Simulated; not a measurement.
# The cost of calculations on C3H6Be

C3H6Be has 10 atoms, and is taken here as neutral and with spin multiplicity 1. A run at the CCSD(T)/def2-TZVP level (148 basis functions) took 48 s, on 1 thread of an Intel Xeon at 2.5 GHz (Skylake/Cascade Lake).

Neighbour distances: C–C 1.39 Å, Be–C 1.85 to 1.87 Å, C–H 1.08 Å, Be–H 1.27 Å. Single points, computed with an electronic-structure code. Each run used 1 thread of an Intel Xeon at 2.5 GHz (Skylake/Cascade Lake).

| Method | Basis | Energy (hartree) | Wall time | Notes |
| --- | --- | --- | --- | --- |
| r²SCAN-D4 | def2-SVP (81 functions) | −132.43451 | 3.6 s | no search from other starts |
| HF | STO-3G (26 functions) | −130.07818 | 0.38 s |  |

No cost ratio is given, since the runs differ in settings.

Another geometry was used too. Neighbour distances: C–C 1.41 Å, Be–C 1.85 to 1.87 Å, C–H 1.08 to 1.09 Å, Be–H 1.34 Å. Single point, computed with an electronic-structure code. Settings: def2-TZVP (148 functions). CCSD(T) (3 frozen orbitals) took 48 s on 1 thread of an Intel Xeon at 2.5 GHz (Skylake/Cascade Lake). Result: energy −132.36187 hartree, correlation energy −0.63560 hartree.

The CCSD(T)/def2-TZVP run was launched with `dft run input.yaml --threads 1 --pin off --max-ram 2610MiB --events-out events.jsonl --progress --plain --runs-dir runs`.

Each time is the wall time of a single run on a shared host, where other jobs can slow it. The times of the program are those of a development build of December 2026. Unless noted, its times include a search for a lower state from other starts. The results hold for the settings shown, and need not be converged.
